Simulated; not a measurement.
# What r²SCAN and CCSD(T) cost for SiPNH

SiPNH (SMILES N1[Si]=P1) has 4 atoms, and is taken here as neutral and with spin multiplicity 2. A run at the CCSD(T)/def2-TZVP level (111 basis functions) took 43 s, on 1 thread of an AMD EPYC (Zen 3). Every run below took under a minute.

Neighbour distances: Si–P 2.29 Å, P–N 1.77 Å, Si–N 1.71 Å, N–H 1.01 Å. Single points, run with an electronic-structure code. Settings: unrestricted. Hardware for each run: 1 thread of an AMD EPYC (Zen 3).
- PBE0 (def2-TZVPD, 132 functions; also forces): 15 s; energy −685.88526 hartree, dipole 1.69 D
- CCSD(T) (def2-TZVP, 111 functions; 11 frozen orbitals): 43 s; energy −685.17789 hartree, correlation energy −0.47022 hartree

No cost ratio is given, since the runs differ in settings.

Another geometry was used too. Neighbour distances: Si–P 2.23 Å, P–N 1.73 Å, Si–N 1.73 Å, N–H 1.00 Å. Single point, run with an electronic-structure code. Settings: def2-SVP (55 functions); unrestricted; no search from other starts. r²SCAN-D4 took 4.5 s on 1 thread of an AMD EPYC (Zen 3). Result: energy −685.82862 hartree.

The CCSD(T)/def2-TZVP run was launched with `dft run input.yaml --threads 1 --pin off --max-ram 2610MiB --events-out events.jsonl --progress --plain --runs-dir runs`.

Times are wall-clock times, each measured once on a host shared with other jobs, which makes it rough. The times of the program are those of a development build of December 2026. Unless noted, its times include a search for a lower state from other starts. Results belong to these settings; their convergence is not shown here.
